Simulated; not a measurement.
# Timings for CH3NOS: PBE, CCSD(T) and more

CH3NOS has 7 atoms, and is taken here with a charge of +1 and with spin multiplicity 2. A run at the CCSD(T)/def2-TZVPP level (177 basis functions) needed 9.3 min, on 2 threads of an AMD EPYC 7R43 (Zen 3). Every run below took under ten minutes.

Neighbour distances include: C–S 1.77 Å, C–O 1.34 Å, C–N 1.26 Å, S–H 1.34 Å. Single points, run with an electronic-structure code. Settings: unrestricted. Hardware for each run: 2 threads of an AMD EPYC 7R43 (Zen 3).

| Method | Basis | Energy (hartree) | Correlation energy (hartree) | Wall time | Notes |
| --- | --- | --- | --- | --- | --- |
| PBE-D4 | def2-TZVPP (177 functions) | −567.45242 | – | 6.5 s |  |
| r²SCAN-D4 | def2-TZVPP (177 functions) | −567.68938 | – | 14 s |  |
| B3LYP-D4 | def2-TZVPP (177 functions) | −567.82340 | – | 7.0 s |  |
| PBE0-D4 | def2-TZVPP (177 functions) | −567.47497 | – | 10 s |  |
| ωB97M-V | def2-TZVPP (177 functions) | −567.71582 | – | 38 s |  |
| B2PLYP | def2-TZVPP (177 functions) | −567.54452 | – | 22 s | 8 frozen orbitals |
| MP2 | def2-QZVPP (331 functions) | −567.00086 | −0.77696 | 83 s | 8 frozen orbitals |
| CCSD(T) | def2-TZVPP (177 functions) | −567.00188 | −0.79698 | 9.3 min | 8 frozen orbitals |

No ratio to PBE-D4/def2-TZVPP is drawn for the higher levels, because of different settings or searches for a lower state. ⟨S²⟩ of the unrestricted determinant reaches 0.96, against 0.75 for a pure spin state.

The CCSD(T)/def2-TZVPP run was launched with `dft run in.yaml --threads 2 --pin off --events-out ev --progress --plain --max-ram 4352MiB`.

Times are wall-clock times, each measured once on a shared host, where other jobs can slow it. The program was a development build of December 2026, and later builds may differ in speed. Unless noted, its times include a search for a lower state from other starts. The results hold for the settings shown, and need not be converged.
